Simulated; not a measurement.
# CsLuS2 at 2 levels of theory: results, times and hardware

The system is a crystal of composition CsLuS2. A relaxation of cell and atoms at the r²SCAN+rVV10 level (4 atoms, 6×6×6 k mesh) finished in 2.7 min, on 2 threads of an Arm Neoverse N1. Every run below took under five minutes.

Starting cell: 4 atoms, space group R3m, edges of 9.152 Å, angles of 27.4°, 35.82 Å³ per atom. Relaxation of cell and atoms, run with an electronic-structure code. Settings: plane waves to 500 eV with PAW; a 6×6×6 k mesh; no spin polarisation. r²SCAN+rVV10 took 2.7 min on 2 threads of an Arm Neoverse N1. Result: relaxed volume 36.10 Å³/atom, gap 2.25 eV.

Starting cell: 4 atoms, space group R3m, edges of 7.409 Å, angles of 33.6°, 27.66 Å³ per atom. Relaxation of cell and atoms, computed with an electronic-structure code. Further output: fields on a grid. Settings: plane waves to 420 eV with PAW; a 6×6×6 k mesh; no spin polarisation. PBEsol took 3.6 min on 2 threads of an Arm Neoverse N1. Result: relaxed volume 35.82 Å³/atom, gap 2.02 eV.

The r²SCAN+rVV10 run was launched with `dft run input.yaml --threads 2 --pin off --max-ram 2211MiB --backend cpu --events-out ev --progress --plain --runs-dir out`.

Times are wall-clock times, each measured once on a host shared with other jobs, which makes it rough. The program was a development build of December 2026, and later builds may differ in speed. Gaps are read on the k mesh, which can miss the band edges. Results belong to these settings; their convergence is not shown here.
